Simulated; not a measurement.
CH5ClFNSi: results and run times by method

CH5ClFNSi (SMILES FCN[SiH2]Cl) has 10 atoms, and is taken here as neutral and with spin multiplicity 1. A run at the CCSD(T)/def2-TZVPP level (247 basis functions) needed 2.6 min, on 4 threads of an Arm Neoverse V1.

Neighbour distances include: Si–Cl 2.06 Å, Si–N 1.71 Å, C–F 1.39 Å, C–N 1.41 Å. Single points, run with an electronic-structure code. Each run used 4 threads of an Arm Neoverse V1.

Method     Basis                       Energy (hartree)  Correlation energy (hartree)  HOMO–LUMO gap (eV)  Dipole (D)  Wall time  Notes
PBE-D4     def2-TZVPP (247 functions)  −945.03539        –                             6.26                1.13        2.5 s      also forces
r²SCAN-D4  def2-TZVPP (247 functions)  −945.43371        –                             7.02                1.14        4.8 s      also forces
B3LYP-D4   def2-TZVPP (247 functions)  −945.63698        –                             8.03                1.11        4.5 s      also forces
PBE0-D4    def2-TZVPP (247 functions)  −945.11055        –                             8.53                –           3.1 s
ωB97X-V    def2-TZVPP (247 functions)  −945.41024        –                             12.94               –           8.0 s
B2PLYP     def2-TZVPP (247 functions)  −945.20201        –                             –                   –           5.5 s      13 frozen orbitals
MP2        def2-QZVPP (461 functions)  −944.33798        −1.01902                      –                   –           21 s       13 frozen orbitals
CCSD(T)    def2-TZVPP (247 functions)  −944.30836        −1.02049                      –                   –           2.6 min    13 frozen orbitals

With matching settings and hardware, r²SCAN-D4/def2-TZVPP took about 2.0 times as long as PBE-D4/def2-TZVPP, and B3LYP-D4/def2-TZVPP about 1.8 times. No ratio to PBE-D4/def2-TZVPP is drawn for the other higher levels, since the runs differ in settings.

The CCSD(T)/def2-TZVPP run was launched with:
    dft run in.yaml --threads 4 --pin off --events-out ev --progress --plain --max-ram 10444MiB

Each time is the wall time of a single run on a shared host, where other jobs can slow it. The times of the program are those of a development build of December 2026. Unless noted, its times include a search for a lower state from other starts. The results hold for the settings shown, and need not be converged.
